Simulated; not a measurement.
# The cost of calculations on C6H5NO2

C6H5NO2 (SMILES O=C1C=CC(N=CO)=C1) has 14 atoms, and is taken here as neutral and with spin multiplicity 1. A run at the CCSD(T)/def2-SVP level (151 basis functions) needed 2.8 min, on 2 threads of an Intel Xeon at 2.5 GHz (Skylake/Cascade Lake). Every run below took under five minutes.

Neighbour distances include: C–O 1.21 to 1.33 Å, C–N 1.28 to 1.37 Å, C–C 1.34 to 1.52 Å, O–H 0.98 Å. Single points, computed with an electronic-structure code. Hardware for each run: 2 threads of an Intel Xeon at 2.5 GHz (Skylake/Cascade Lake).

| Method | Basis | Energy (hartree) | Correlation energy (hartree) | Wall time | Notes |
| --- | --- | --- | --- | --- | --- |
| MP2 | def2-TZVPP (349 functions) | −435.99138 | −1.58454 | 81 s | 9 frozen orbitals |
| CCSD(T) | def2-SVP (151 functions) | −435.28643 | −1.38328 | 2.8 min | 9 frozen orbitals |

No ratio is drawn from the two times, since the runs differ in settings.

Another geometry was used too. Neighbour distances include: C–O 1.21 to 1.33 Å, C–N 1.26 to 1.36 Å, C–C 1.33 to 1.51 Å, O–H 0.97 Å. Single point, computed with an electronic-structure code. Settings: def2-SVP (151 functions); no search from other starts. r²SCAN-D4 took 7.8 s on 2 threads of an Intel Xeon at 2.5 GHz (Skylake/Cascade Lake). Result: energy −436.22945 hartree, HOMO–LUMO gap 2.35 eV.

The CCSD(T)/def2-SVP run was launched with `dft run input.yaml --threads 2 --pin off --max-ram 5220MiB --events-out events.jsonl --progress --plain --runs-dir runs`.

Each time is the wall time of a single run on a host shared with other jobs, which makes it rough. The times of the program are those of a development build of December 2026. Unless noted, its times include a search for a lower state from other starts. Results belong to these settings; their convergence is not shown here.
